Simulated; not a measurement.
# Timings for CH4AlOSi: HF and r²SCAN

CH4AlOSi (SMILES C=[Si][AlH][OH]) has 8 atoms, and is taken here as neutral and with spin multiplicity 2. A run at the r²SCAN-D4/def2-SVP level (84 basis functions) needed 3.3 s, on 2 threads of an Arm Neoverse V1.

Neighbour distances include: Al–Si 2.41 Å, Al–O 1.65 Å, Si–C 1.77 Å, Al–H 1.57 Å. Single points, computed with an electronic-structure code. Settings: unrestricted. Hardware for each run: 2 threads of an Arm Neoverse V1.

| Method | Basis | Energy (hartree) | Wall time | Notes |
| --- | --- | --- | --- | --- |
| r²SCAN-D4 | def2-SVP (84 functions) | −647.23994 | 3.3 s | no search from other starts |
| HF | STO-3G (32 functions) | −638.08147 | 0.46 s |  |

No cost ratio is given, since the runs differ in settings. ⟨S²⟩ of the unrestricted determinant reaches 1.46, against 0.75 for a pure spin state.

The r²SCAN-D4/def2-SVP run was launched with `dft run input.yaml --threads 2 --pin off --max-ram 4350MiB --events-out events.jsonl --progress --plain --runs-dir runs`.

Times are wall-clock times, each measured once on a host shared with other jobs, which makes it rough. The times of the program are those of a development build of December 2026. Unless noted, its times include a search for a lower state from other starts. Results belong to these settings; their convergence is not shown here.
